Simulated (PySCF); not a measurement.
RaH2OCl3: results and run times by method

RaH2OCl3 has 7 atoms, and is taken here with a charge of −1 and with spin multiplicity 1. A run at the ωB97X level (118 basis functions) took 13 s in PySCF, on 2 threads of an AMD EPYC 7R43 (Zen 3), building on an earlier run.

Neighbour distances: Ra–Cl 2.93 to 3.01 Å, Ra–O 2.95 Å, Ra–H 3.08 Å, O–H 0.97 Å. Single points with forces, run with PySCF 2.14.0. Settings: Ra CRENBL with ECP78, Cl def2-SVP, O def2-SVP, H def2-SVP (118 functions); density fitting; started from an earlier run. Each run used 2 threads of an AMD EPYC 7R43 (Zen 3).

Method  Energy (hartree)  HOMO–LUMO gap (eV)  Wall time
TPSS    −1481.04104       4.23                16 s
ωB97X   −1480.95191       9.64                13 s

No cost ratio is given, because of a start from an earlier run.

The ωB97X run was launched with:
    OMP_NUM_THREADS=2 python run.py

Times are wall-clock times, each measured once on a shared host, where other jobs can slow it. Results belong to these settings; their convergence is not shown here.
